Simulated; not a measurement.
# What HF and r²SCAN cost for C5H10F2O

C5H10F2O (SMILES CCOC(F)CCF) has 18 atoms, and is taken here as neutral and with spin multiplicity 1. A run at the r²SCAN-D4/def2-SVP level (162 basis functions) needed 2.4 s, on 4 threads of an Arm Neoverse V1.

Neighbour distances: C–F 1.37 to 1.39 Å, C–O 1.37 to 1.43 Å, C–C 1.52 to 1.53 Å, C–H 1.09 to 1.11 Å. Single points, computed with an electronic-structure code. Each one ran with 4 threads of an Arm Neoverse V1.

| Method | Basis | Energy (hartree) | Wall time | Notes |
| --- | --- | --- | --- | --- |
| r²SCAN-D4 | def2-SVP (162 functions) | −470.85615 | 2.4 s | no search from other starts |
| HF | STO-3G (50 functions) | −462.78154 | 0.22 s |  |

No ratio is drawn from the two times, since the runs differ in settings.

The r²SCAN-D4/def2-SVP run was launched with `dft run input.yaml --threads 4 --pin off --max-ram 7830MiB --events-out events.jsonl --progress --plain --runs-dir runs`.

Each time is the wall time of a single run on a host shared with other jobs, which makes it rough. The times of the program are those of a development build of December 2026. Unless noted, its times include a search for a lower state from other starts. Results belong to these settings; their convergence is not shown here.
